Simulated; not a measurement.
# How long does PBE0 take for C33H23F3O7S3?

C33H23F3O7S3 has 69 atoms, and is taken here with a charge of +1 and with spin multiplicity 2. A run at the PBE0-D4/def2-SVP level (771 basis functions) needed 17 s, on one NVIDIA H100 GPU and 4 threads of an AMD EPYC 7R13 (Zen 3). Every run below took under a minute.

Neighbour distances include: C–S 1.75 Å, C–F 1.31 to 1.35 Å, C–O 1.36 to 1.43 Å, C–C 1.35 to 1.52 Å. Single points, run with an electronic-structure code. Settings: def2-SVP (771 functions); unrestricted; no search from other starts; density fitting. Hardware for each run: one NVIDIA H100 GPU and 4 threads of an AMD EPYC 7R13 (Zen 3).
- PBE-D4 (started from an earlier run): 8.5 s; energy −3287.05689 hartree
- PBE0-D4: 17 s; energy −3287.20190 hartree

No cost ratio is given, since the runs differ in settings.

The PBE0-D4 run was launched with `dft run in.yaml --threads 4 --pin off --events-out ev --progress --plain --max-ram 41984MiB --backend cuda --devices 0, --max-vram 37GiB`.

Times are wall-clock times, each measured once on a shared host, where other jobs can slow it. Other jobs may have used the GPU too. The program was a development build of December 2026, and later builds may differ in speed. Results belong to these settings; their convergence is not shown here.
